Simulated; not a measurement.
# CAuSSe at 3 levels of theory: results, times and hardware

CAuSSe has 4 atoms, and is taken here with a charge of −1 and with spin multiplicity 1. A run at the CCSD(T)/def2-SVPD level (123 basis functions) took 86 s, on 2 threads of an AMD EPYC (Zen 3). Every run below took under five minutes.

Neighbour distances: Au–Se 3.17 Å, Au–C 2.02 Å, C–Se 1.81 Å, C–S 1.64 Å. Single points, run with an electronic-structure code. Settings: core potential. Hardware for each run: 2 threads of an AMD EPYC (Zen 3).
- PBE0 (def2-TZVPD, 183 functions; also forces): 19 s; energy −2973.20984 hartree, HOMO–LUMO gap 3.11 eV
- MP2 (def2-TZVPPD, 204 functions; 15 frozen orbitals): 24 s; energy −2971.34539 hartree, correlation energy −1.27970 hartree
- CCSD(T) (def2-SVPD, 123 functions; 15 frozen orbitals): 86 s; energy −2970.53232 hartree, correlation energy −0.94333 hartree

No ratio to PBE0/def2-TZVPD is drawn for MP2/def2-TZVPPD or CCSD(T)/def2-SVPD, since the runs differ in settings.

The CCSD(T)/def2-SVPD run was launched with `dft run input.yaml --threads 2 --pin off --max-ram 4350MiB --events-out events.jsonl --progress --plain --runs-dir runs`.

Times are wall-clock times, each measured once on a shared host, where other jobs can slow it. The program was a development build of December 2026, and later builds may differ in speed. Unless noted, its times include a search for a lower state from other starts. The results hold for the settings shown, and need not be converged.
